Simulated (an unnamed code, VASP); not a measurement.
# How long does r²SCAN take for SnGeI6?

The system is a crystal of composition SnGeI6. A relaxation of cell and atoms at the r²SCAN+rVV10 level (8 atoms, 4×4×4 k mesh) took 85 s in the unnamed code, on 4 threads of an Arm Neoverse N1.

Starting cell: 8 atoms, space group P4/mmm, edges of 5.412, 5.412 and 8.539 Å, angles of 90°, 31.26 Å³ per atom. Relaxation of cell and atoms, run with the unnamed code. Settings: plane waves to 500 eV with PAW; a 4×4×4 k mesh; no spin polarisation. r²SCAN+rVV10 took 85 s on 4 threads of an Arm Neoverse N1. Result: relaxed volume 33.41 Å³/atom, no gap.

The cell is the same as at the start above. Single point with forces, stress and fields on a grid, computed with VASP 6.6.1. Settings: plane waves to 500 eV with PAW (Ge_d, I, Sn_d); a 4×4×2 k mesh; no spin polarisation; PBEsol with 1 MPI rank on an AMD EPYC (Zen 5). Result: no gap, pressure 0.0 GPa.

The r²SCAN+rVV10 run was launched with `dft run input.yaml --threads 4 --pin off --max-ram 4608MiB --backend cpu --events-out ev --progress --plain --runs-dir out`.

Times are wall-clock times, each measured once on a host shared with other jobs, which makes it rough. The times of the unnamed code are those of a development build of December 2026. The results hold for the settings shown, and need not be converged.
